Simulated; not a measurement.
What PBE and CCSD(T) cost for Be2O3

Be2O3 has 5 atoms, and is taken here as neutral and with spin multiplicity 3, which need not be its ground state. A run at the CCSD(T)/def2-TZVPP level (131 basis functions) took 46 s, on 4 threads of an Arm Neoverse V1, building on an earlier run. Every run below took under a minute.

Neighbour distances: Be–O 1.45 to 1.50 Å, Be–Be 2.00 Å. Single points, computed with an electronic-structure code. Settings: unrestricted; no search from other starts; started from an earlier run. Hardware for each run: 4 threads of an Arm Neoverse V1.

Method     Basis                       Energy (hartree)  Correlation energy (hartree)  Wall time  Notes
PBE-D4     def2-TZVP (131 functions)   −254.99282        –                             1.4 s
r²SCAN-D4  def2-TZVP (131 functions)   −255.15260        –                             5.5 s
BHLYP-D4   def2-TZVP (131 functions)   −255.16987        –                             3.2 s
PBE0-D4    def2-TZVP (131 functions)   −254.97683        –                             2.9 s
ωB97X-V    def2-TZVP (131 functions)   −255.17659        –                             10 s
PBE-QIDH   def2-TZVP (131 functions)   −254.94128        –                             3.1 s      3 frozen orbitals
MP2        def2-TZVP (131 functions)   −254.76704        −0.74682                      1.0 s      3 frozen orbitals
RPA@PBE    def2-TZVP (131 functions)   −255.20752        −1.33247                      2.3 s      3 frozen orbitals
CCSD(T)    def2-TZVPP (131 functions)  −254.82341        −0.80319                      46 s       3 frozen orbitals

No ratio to PBE-D4/def2-TZVP is drawn for the higher levels, because of different settings or a start from an earlier run.

The CCSD(T)/def2-TZVPP run was launched with:
    dft run in.yaml --threads 4 --pin off --events-out ev --progress --plain --max-ram 3916MiB

Each time is the wall time of a single run on a shared host, where other jobs can slow it. The times of the program are those of a development build of December 2026. The results hold for the settings shown, and need not be converged.
